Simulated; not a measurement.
# LaSi46C48 at 2 levels of theory: results, times and hardware

The system is a supercell of composition LaSi46C48 with a charge of −2 per cell. A run at the HSE06 level (95 atoms, 1×1×1 shifted k mesh) needed 31 s, on one NVIDIA H100 GPU and 4 threads of an AMD EPYC 7R13 (Zen 3).

Cell: 95 atoms, edges of 10.718, 10.718 and 10.129 Å, angles of 90°, 90° and 120°, 10.61 Å³ per atom. Single points with forces, run with an electronic-structure code. Settings: a 1×1×1 shifted k mesh; spin-polarised; total moment held. Hardware for each run: one NVIDIA H100 GPU and 4 threads of an AMD EPYC 7R13 (Zen 3).

| Method | Basis | Gap (eV) | Largest force (eV/Å) | Net moment (μB) | Wall time |
| --- | --- | --- | --- | --- | --- |
| r²SCAN | PAW (an earlier set), 500 eV | 0.54 | 0.332 | 1.00 | 6.6 s |
| HSE06 | PAW (an earlier set), 420 eV | – | 0.504 | – | 31 s |

No ratio is drawn from the two times, since the runs differ in settings. At one k point in this cell, the results of HSE06 may be off.

Times are wall-clock times, each measured once on a host shared with other jobs, which makes it rough. Other jobs may have used the GPU too. The program was a development build of December 2026, and later builds may differ in speed. With spin, its times can include a search for a lower state. Gaps lie between the cell's highest filled and lowest empty level on the k mesh. The results hold for the settings shown, and need not be converged.
